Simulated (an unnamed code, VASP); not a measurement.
# Timings for Sr2SO: PBE, G₀W₀@PBE and more

The system is a crystal of composition Sr2SO. A run at the G₀W₀@PBE level (4 atoms, 4×4×2 k mesh) finished in 23 min in VASP, with 1 MPI rank on an AMD EPYC (Zen 5).

Cell: 4 atoms, space group P4/mmm, edges of 4.021, 4.021 and 5.692 Å, angles of 90°, 23.01 Å³ per atom. Single points, computed with VASP 6.6.1. Settings: no spin polarisation.

| Method | Basis | k mesh | Gap (eV) | Pressure (GPa) | Wall time | Hardware | Notes |
| --- | --- | --- | --- | --- | --- | --- | --- |
| PBE | PAW (O, S, Sr_sv), 520 eV | 4×4×2 | 2.17 | 1.2 | 35 s | 1 MPI rank, Intel Xeon Platinum 8259CL (Cascade Lake) | also forces and stress |
| r²SCAN | PAW (O, S, Sr_sv), 520 eV | 4×4×2 | 2.59 | 0.5 | 2.7 min | 1 MPI rank, Intel Xeon Platinum 8259CL (Cascade Lake) | also forces and stress |
| HF | PAW (O, S, Sr_sv), 520 eV | 4×4×2 | 10.34 | 4.0 | 23 min | 1 MPI rank, Intel Xeon | also forces and stress |
| HSE06 | PAW (O, S, Sr_sv), 520 eV | 4×4×2 | 3.38 | 0.2 | 32 min | 1 MPI rank, Intel Xeon Platinum 8259CL (Cascade Lake) | also forces and stress |
| HSE06 | PAW (O, S, Sr_sv), 520 eV | 4×4×4 | 3.38 | −0.1 | 18 min | 4 MPI ranks, AMD EPYC 7R13 (Zen 3) | also forces, stress and fields on a grid |
| G₀W₀@PBE | PAW (O_GW, S_GW, Sr_sv_GW), 500 eV | 4×4×2 | 3.36 | – | 23 min | 1 MPI rank, AMD EPYC (Zen 5) | 399 bands; screening to 150 eV; PRECFOCK = Fast |
| G₀W₀@PBEsol | PAW (O_GW, S_GW, Sr_sv_GW), 500 eV | 2×2×2 | 3.17 | – | 3.8 min | 1 MPI rank, Intel Xeon Platinum 8375C (Ice Lake) | 68 bands; screening to 100 eV; PRECFOCK = Fast |
| G₀W₀@r²SCAN | PAW (O_GW, S_GW, Sr_sv_GW), 500 eV | 4×4×2 | 3.56 | – | 24 min | 1 MPI rank, AMD EPYC (Zen 5) | 362 bands; screening to 140 eV; PRECFOCK = Fast |

At the same numerical settings on the same kind of machine, r²SCAN took about 4.6 times as long as PBE. No ratio to PBE is drawn for the other higher levels, because of different hardware or settings or possibly different loads on the hosts. The gap is 1.21 eV wider with HSE06 (4×4×2 mesh) than with PBE. The 3.36 eV of G₀W₀@PBE is a quasiparticle gap; its starting point has 2.20 eV. The times of r²SCAN, HF, HSE06 (4×4×2 mesh) and HSE06 (4×4×4 mesh) include a first step with PBE, which took 35 s, 17 s, 37 s and 12 s. Of the 24 min for G₀W₀@r²SCAN, the GW step itself took 14 min.

The cell is the same as above. Single points, run with the unnamed code. Settings: no spin polarisation.

| Method | Basis | k mesh | Gap (eV) | Pressure (GPa) | Hardware | Notes |
| --- | --- | --- | --- | --- | --- | --- |
| PBE | PAW, 420 eV | 4×4×4 | 2.20 | 0.7 | 4 threads, Arm Neoverse V1 | also forces and stress |
| r²SCAN | PAW, 500 eV | 6×6×4 | 2.62 | 0.0 | 2 threads, Arm Neoverse V1 | also forces, stress and bands on a path |
| HSE06 | PAW, 420 eV | 4×4×2 | 3.41 | 0.0 | 4 threads, Arm Neoverse V1 | also forces and stress |
| G₀W₀@PBE | PAW, 420 eV | 4×4×2 | 3.43 | – | 2 threads, Intel Xeon at 2.5 GHz (Skylake/Cascade Lake) | 635 empty bands; screening to 210 eV; contour deformation |

No ratio to PBE is drawn for r²SCAN, HSE06 or G₀W₀@PBE, since the runs differ in hardware or settings. The 3.43 eV of G₀W₀@PBE is a quasiparticle gap; its starting point has 2.19 eV.

Starting cell: 4 atoms, space group P4/mmm, edges of 4.037, 4.037 and 5.715 Å, angles of 90°, 23.28 Å³ per atom. Relaxation of cell and atoms, computed with VASP 6.6.1. Settings: plane waves to 660 eV with PAW (O, S, Sr_sv); a 6×6×4 k mesh; no spin polarisation. r²SCAN took 9.3 min with 1 MPI rank on an Intel Xeon. Result: relaxed volume 23.06 Å³/atom, gap 2.60 eV.

The time of r²SCAN includes a first relaxation with PBE, which took 2.3 min.

Each step of the G₀W₀@PBE (VASP) run was launched with `mpirun -np 1 vasp_std > vasp.out`.

Each time is the wall time of a single run on a host shared with other jobs, which makes it rough. Gaps are read on the k mesh, which can miss the band edges. The 2×2×2 mesh is coarse, and a denser one would cost more. The results hold for the settings shown, and need not be converged.
